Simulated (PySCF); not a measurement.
# How long does B3LYP take for C11H15NO4?

C11H15NO4 (SMILES COc1cc(CC(N)=O)cc(OC)c1OC) has 31 atoms, and is taken here as neutral and with spin multiplicity 1. An NMR calculation at the B3LYP/pcSseg-1 level (347 basis functions) finished in 2.4 min in PySCF, on 1 thread of an Intel Xeon Platinum 8375C (Ice Lake). Every run below took under five minutes.

Neighbour distances include: C–O 1.21 to 1.41 Å, C–N 1.35 Å, C–C 1.38 to 1.53 Å, N–H 1.00 to 1.01 Å. NMR calculations, computed with PySCF 2.14.0 (with in-house routines). Settings: pcSseg-1 (347 functions); density fitting. Each one ran with 1 thread of an Intel Xeon Platinum 8375C (Ice Lake).

| Method | Mean C shielding (ppm) | Mean H shielding (ppm) | HOMO–LUMO gap (eV) | Wall time |
| --- | --- | --- | --- | --- |
| PBE | 72.4 | 27.24 | 4.12 | 4.0 min |
| B3LYP | 69.4 | 27.46 | 5.74 | 2.4 min |
| PBE0 | 75.7 | 27.33 | 6.15 | 2.7 min |

With matching settings and hardware, PBE0 took about 0.69 times as long as PBE. A ratio under one can come from fewer iterations or a quieter host.

Times are wall-clock times, each measured once on a shared host, where other jobs can slow it. Results belong to these settings; their convergence is not shown here.
